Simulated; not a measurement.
# C2HSr at 4 levels of theory: results, times and hardware

C2HSr (SMILES C#[C][Sr]) has 4 atoms, and is taken here as neutral and with spin multiplicity 2. A geometry optimisation at the B2PLYP/def2-TZVPP level (116 basis functions) needed 42 s, on 2 threads of an Arm Neoverse V2. Every run below took under a minute.

Neighbour distances at the start: Sr–C 2.44 Å, C–C 1.22 Å, C–H 1.07 Å. Geometry optimisations, computed with an electronic-structure code. Settings: def2-TZVPP (116 functions); unrestricted; core potential. Each one ran with 2 threads of an Arm Neoverse V2.
- PBE-D4: 13 s; energy −107.36715 hartree, dipole 3.08 D
- r²SCAN-D4: 37 s; energy −107.43132 hartree, dipole 3.18 D
- B3LYP-D4: 19 s; energy −107.49156 hartree, dipole 3.52 D
- B2PLYP (2 frozen orbitals): 42 s; energy −107.34112 hartree

No ratio to PBE-D4 is drawn for r²SCAN-D4, B3LYP-D4 or B2PLYP, because of possibly different numbers of steps.

The B2PLYP run was launched with `dft run input.yaml --threads 2 --pin off --max-ram 5120MiB --backend cpu --events-out ev --progress --plain --runs-dir out`.

Each time is the wall time of a single run on a host shared with other jobs, which makes it rough. The times of the program are those of a development build of December 2026. Unless noted, its times include a search for a lower state from other starts. The results hold for the settings shown, and need not be converged.
